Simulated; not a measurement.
C6H8N at 3 levels of theory: results, times and hardware

C6H8N (SMILES Cc1cc[nH+]cc1) has 15 atoms, and is taken here with a charge of +1 and with spin multiplicity 1. A run at the CCSD(T)/def2-SVP level (138 basis functions) took 20 s, on 4 threads of an Arm Neoverse V2. Every run below took under a minute.

Neighbour distances: C–N 1.35 Å, C–C 1.38 to 1.49 Å, N–H 1.02 Å, C–H 1.09 to 1.10 Å. Single points, computed with an electronic-structure code. Each run used 4 threads of an Arm Neoverse V2.

Method   Basis                       Energy (hartree)  Correlation energy (hartree)  Wall time  Notes
MP2      def2-TZVPP (329 functions)  −287.36264        −1.14457                      6.6 s      7 frozen orbitals
CCSD(T)  def2-SVP (138 functions)    −286.94146        −1.03647                      20 s       7 frozen orbitals

No cost ratio is given, since the runs differ in settings.

Another geometry was used too. Neighbour distances: C–N 1.34 Å, C–C 1.37 to 1.48 Å, N–H 1.02 Å, C–H 1.08 to 1.09 Å. Single point, run with an electronic-structure code. Settings: def2-SVP (138 functions); no search from other starts. r²SCAN-D4 took 1.7 s on 4 threads of an Arm Neoverse V2. Result: energy −287.59895 hartree.

The CCSD(T)/def2-SVP run was launched with:
    dft run input.yaml --threads 4 --pin off --max-ram 7830MiB --events-out events.jsonl --progress --plain --runs-dir runs

Each time is the wall time of a single run on a shared host, where other jobs can slow it. The program was a development build of December 2026, and later builds may differ in speed. Unless noted, its times include a search for a lower state from other starts. Results belong to these settings; their convergence is not shown here.
